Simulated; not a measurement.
# Sn36SbSe35: results and run times by method

The system is a supercell of composition Sn36SbSe35 with a charge of −1 per cell. A run at the HSE06 level (72 atoms, 1×1×1 shifted k mesh) finished in 51 s, on one NVIDIA H100 GPU and 4 threads of an AMD EPYC 7R13 (Zen 3), building on an earlier run. Every run below took under a minute.

Cell: 72 atoms, edges of 11.812, 12.624 and 13.676 Å, angles of 90°, 28.32 Å³ per atom. Single points with forces, computed with an electronic-structure code. Settings: no spin polarisation. Hardware for each run: one NVIDIA H100 GPU and 4 threads of an AMD EPYC 7R13 (Zen 3).

| Method | Basis | k mesh | Gap (eV) | Largest force (eV/Å) | Wall time | Notes |
| --- | --- | --- | --- | --- | --- | --- |
| PBE | PAW (an earlier set), 420 eV | 2×2×2 shifted | 1.03 | 0.062 | 21 s | started from an earlier run; also populations and analysis of states |
| r²SCAN | PAW (an earlier set), 500 eV | 1×1×1 shifted | 1.33 | 0.241 | 7.0 s |  |
| HSE06 | PAW (an earlier set), 420 eV | 1×1×1 shifted | – | 0.243 | 51 s | started from an earlier run; also populations and analysis of states |

No ratio to PBE is drawn for r²SCAN or HSE06, since the runs differ in settings. At one k point in this cell, the results of HSE06 may be off.

Times are wall-clock times, each measured once on a shared host, where other jobs can slow it. Other jobs may have used the GPU too. The times of the program are those of a development build of December 2026. Gaps lie between the cell's highest filled and lowest empty level on the k mesh. Results belong to these settings; their convergence is not shown here.
